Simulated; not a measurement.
What PBEsol and HSE06 cost for Al30Bi2P32

The system is a supercell of composition Al30Bi2P32. A run at the HSE06 level (64 atoms, 1×1×1 shifted k mesh) needed 99 s, on 8 threads of an Intel Xeon 6975P-C (Granite Rapids).

Cell: 64 atoms, edges of 10.940 Å, angles of 90°, 20.46 Å³ per atom. Single point with forces, populations and analysis of states, computed with an electronic-structure code. Settings: plane waves to 420 eV with PAW; a 1×1×1 shifted k mesh; no spin polarisation; symmetry off. HSE06 took 99 s on 8 threads of an Intel Xeon 6975P-C (Granite Rapids). Result: gap 1.36 eV, largest force 0.081 eV/Å.

Starting cell: 64 atoms, edges of 10.940 Å, angles of 90°, 20.46 Å³ per atom. Its atoms' positions may differ from those above. Relaxation of the atoms, run with an electronic-structure code. Further output: populations. Settings: plane waves to 420 eV with PAW; a 1×1×1 shifted k mesh; no spin polarisation; symmetry off. PBEsol took 38 s on 8 threads of an Intel Xeon 6975P-C (Granite Rapids). Result: gap 0.90 eV.

The HSE06 run was launched with:
    dft run in.yaml --threads 8 --pin off --max-ram 13300MiB --runs-dir r --events-out ev --progress --plain

Times are wall-clock times, each measured once on a host shared with other jobs, which makes it rough. The program was a development build of December 2026, and later builds may differ in speed. Gaps lie between the cell's highest filled and lowest empty level on the k mesh. Results belong to these settings; their convergence is not shown here.
